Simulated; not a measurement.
# Timings for Al48AsO71: PBEsol and HSE06

The system is a supercell of composition Al48AsO71 with a charge of −1 per cell. A relaxation of the atoms at the HSE06 level (120 atoms, 1×1×1 shifted k mesh) needed 61 s, on one NVIDIA GB300 GPU and 8 threads of an Arm Neoverse V2. Every run below took under five minutes.

Starting cell: 120 atoms, edges of 9.548, 9.548 and 13.014 Å, angles of 90°, 90° and 120°, 8.56 Å³ per atom. Relaxation of the atoms, run with an electronic-structure code. Further output: populations and analysis of states. Settings: plane waves to 420 eV with PAW; a 1×1×1 shifted k mesh; no spin polarisation; symmetry off. HSE06 took 61 s on one NVIDIA GB300 GPU and 8 threads of an Arm Neoverse V2. Result: gap 5.25 eV.

Starting cell: 120 atoms, edges of 9.548, 9.548 and 13.014 Å, angles of 90°, 90° and 120°, 8.56 Å³ per atom. Its atoms' positions may differ from those above. Relaxation of the atoms, computed with an electronic-structure code. Further output: populations. Settings: plane waves to 420 eV with PAW; a 1×1×1 shifted k mesh; no spin polarisation; symmetry off. PBEsol took 10 s on one NVIDIA GB300 GPU and 8 threads of an Arm Neoverse V2. Result: gap 3.80 eV.

The HSE06 run was launched with `dft run in.yaml --threads 8 --pin off --max-ram 118750MiB --runs-dir r --events-out ev --progress --plain --backend cuda --devices 0,`.

Times are wall-clock times, each measured once on a host shared with other jobs, which makes it rough. Other jobs may have used the GPU too. The program was a development build of December 2026, and later builds may differ in speed. Gaps lie between the cell's highest filled and lowest empty level on the k mesh. The 1×1×1 mesh is coarse, and a denser one would cost more. Results belong to these settings; their convergence is not shown here.
